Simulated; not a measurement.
The cost of calculations on C4H8AlBr

C4H8AlBr has 14 atoms, and is taken here as neutral and with spin multiplicity 3, which need not be its ground state. A run at the CCSD(T)/def2-SVP level (146 basis functions) took 5.7 min, on 2 threads of an Intel Xeon at 2.5 GHz (Skylake/Cascade Lake). Every run below took under ten minutes.

Neighbour distances: Al–Br 2.29 Å, Al–C 1.95 to 2.16 Å, C–C 1.46 to 1.47 Å, C–H 1.09 to 1.10 Å. Single points, computed with an electronic-structure code. Settings: unrestricted. Each one ran with 2 threads of an Intel Xeon at 2.5 GHz (Skylake/Cascade Lake).

Method   Basis                       Energy (hartree)  Correlation energy (hartree)  Wall time  Notes
MP2      def2-TZVPP (326 functions)  −2971.52257       −0.99857                      57 s       18 frozen orbitals
CCSD(T)  def2-SVP (146 functions)    −2970.85826       −0.90609                      5.7 min    18 frozen orbitals

No ratio is drawn from the two times, since the runs differ in settings.

The CCSD(T)/def2-SVP run was launched with:
    dft run input.yaml --threads 2 --pin off --max-ram 5220MiB --events-out events.jsonl --progress --plain --runs-dir runs

Times are wall-clock times, each measured once on a shared host, where other jobs can slow it. The times of the program are those of a development build of December 2026. Unless noted, its times include a search for a lower state from other starts. Results belong to these settings; their convergence is not shown here.
